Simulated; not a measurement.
# What HF and r²SCAN cost for SnSi2H2

SnSi2H2 (SMILES [SiH]#[Si][SnH]) has 5 atoms, and is taken here as neutral and with spin multiplicity 1. A run at the r²SCAN-D4/def2-SVP level (72 basis functions) finished in 3.6 s, on 1 thread of an Intel Xeon at 2.5 GHz (Skylake/Cascade Lake). Every run below took under ten seconds.

Neighbour distances: Sn–Si 2.46 Å, Si–Si 2.22 Å, Sn–H 1.85 Å, Si–H 1.51 Å. Single points, computed with an electronic-structure code. Hardware for each run: 1 thread of an Intel Xeon at 2.5 GHz (Skylake/Cascade Lake).

| Method | Basis | Energy (hartree) | Wall time | Notes |
| --- | --- | --- | --- | --- |
| r²SCAN-D4 | def2-SVP (72 functions) | −794.22759 | 3.6 s | no search from other starts; core potential |
| HF | STO-3G (47 functions) | −6535.46866 | 2.1 s |  |

No cost ratio is given, since the runs differ in settings.

The r²SCAN-D4/def2-SVP run was launched with `dft run input.yaml --threads 1 --pin off --max-ram 2610MiB --events-out events.jsonl --progress --plain --runs-dir runs`.

Times are wall-clock times, each measured once on a shared host, where other jobs can slow it. The times of the program are those of a development build of December 2026. Unless noted, its times include a search for a lower state from other starts. The results hold for the settings shown, and need not be converged.
